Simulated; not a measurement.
# The cost of calculations on CH4F2N2

CH4F2N2 (SMILES NC(N)(F)F) has 9 atoms, and is taken here as neutral and with spin multiplicity 1. A run at the CCSD(T)/def2-TZVPP level (211 basis functions) needed 93 s, on 2 threads of an AMD EPYC 9B45 (Zen 5). Every run below took under five minutes.

Neighbour distances: C–F 1.38 Å, C–N 1.40 Å, N–H 1.01 Å. Single points, computed with an electronic-structure code. Hardware for each run: 2 threads of an AMD EPYC 9B45 (Zen 5).

| Method | Basis | Energy (hartree) | Correlation energy (hartree) | HOMO–LUMO gap (eV) | Dipole (D) | Wall time | Notes |
| --- | --- | --- | --- | --- | --- | --- | --- |
| LDA | def2-TZVPP (211 functions) | −347.36977 | – | 6.86 | – | 0.60 s |  |
| revPBE-D4 | def2-TZVPP (211 functions) | −349.78309 | – | 6.76 | – | 0.90 s |  |
| B97M-V | def2-TZVPP (211 functions) | −349.78941 | – | 7.52 | – | 3.3 s |  |
| r²SCAN-D4 | def2-TZVPP (211 functions) | −349.71959 | – | 8.00 | 1.37 | 1.9 s | also forces |
| HSE06-D4 | def2-TZVPP (211 functions) | −349.51009 | – | 8.46 | – | 1.4 s |  |
| PBE0-D4 | def2-TZVPP (211 functions) | −349.52601 | – | 9.23 | – | 1.2 s |  |
| r²SCANh-D4 | def2-TZVPP (211 functions) | −349.70073 | – | 8.83 | – | 1.9 s |  |
| PBE-QIDH | def2-TZVPP (211 functions) | −349.47776 | – | – | – | 2.4 s | 5 frozen orbitals |
| MP2 | def2-QZVPP (405 functions) | −349.33993 | −1.17575 | – | – | 9.0 s | 5 frozen orbitals |
| RPA@PBE | def2-TZVPP (211 functions) | −349.75228 | −1.66161 | – | – | 2.3 s | 5 frozen orbitals |
| CCSD(T) | def2-TZVPP (211 functions) | −349.28982 | −1.14104 | – | – | 93 s | 5 frozen orbitals |

With matching settings and hardware, PBE-QIDH/def2-TZVPP took about 0.73 times as long as B97M-V/def2-TZVPP, RPA@PBE/def2-TZVPP about 0.69 times and CCSD(T)/def2-TZVPP about 28 times. A ratio under one can come from fewer iterations or a quieter host. No ratio to B97M-V/def2-TZVPP is drawn for MP2/def2-QZVPP, since the runs differ in settings.

The CCSD(T)/def2-TZVPP run was launched with `dft run in.yaml --threads 2 --pin off --events-out ev --progress --plain --max-ram 4352MiB`.

Times are wall-clock times, each measured once on a shared host, where other jobs can slow it. The times of the program are those of a development build of December 2026. Unless noted, its times include a search for a lower state from other starts. The results hold for the settings shown, and need not be converged.
